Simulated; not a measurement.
# CoSiH2 at 12 levels of theory: results, times and hardware

CoSiH2 has 4 atoms, and is taken here with a charge of +1 and with spin multiplicity 1. A run at the CCSDT(Q)/def2-SVP level (59 basis functions) finished in 2.7 min, on 1 thread of an Arm Neoverse V2. Every run below took under five minutes.

Neighbour distances: Co–Si 2.19 Å, Si–H 1.49 Å. Single points, run with an electronic-structure code. Settings: def2-SVP (59 functions). Each one ran with 1 thread of an Arm Neoverse V2.

| Method | Energy (hartree) | Correlation energy (hartree) | Wall time | Notes |
| --- | --- | --- | --- | --- |
| BLYP | −1672.91087 | – | 46 s | unrestricted |
| PBE | −1672.44235 | – | 40 s | unrestricted |
| r²SCAN | −1672.78335 | – | 2.0 min | unrestricted; also forces |
| HF | −1670.84361 | – | 22 s | unrestricted |
| B3LYP | −1672.89069 | – | 27 s | unrestricted |
| r²SCAN0 | −1672.73250 | – | 98 s | unrestricted |
| ωB97M-V | −1672.72283 | – | 2.8 min | unrestricted; also forces |
| B2PLYP | −1672.38382 | – | 53 s | 14 frozen orbitals; unrestricted |
| MP2 | −1671.08867 | −0.31306 | 7.5 s | 14 frozen orbitals; also forces |
| RPA@PBE | −1671.32149 | −0.55840 | 61 s | 14 frozen orbitals; unrestricted |
| MRCISD+Q(8,8) | −1671.12397 | – | 53 s | frozen core |
| CCSDT(Q) | −1671.14117 | −0.36557 | 2.7 min | 14 frozen orbitals |

At the same numerical settings on the same kind of machine, CCSDT(Q) took about 3.1 times as long as MRCISD+Q(8,8). ⟨S²⟩ of the unrestricted determinant reaches 1.02, against 0.00 for a pure spin state. The T1 diagnostic reaches 0.052, so coupled cluster is less dependable here than usual.

The CCSDT(Q) run was launched with `dft run in.yaml --threads 1 --pin off --events-out ev --progress --plain --max-ram 2393MiB`.

Times are wall-clock times, each measured once on a host shared with other jobs, which makes it rough. The program was a development build of December 2026, and later builds may differ in speed. Unless noted, its times include a search for a lower state from other starts. Results belong to these settings; their convergence is not shown here.
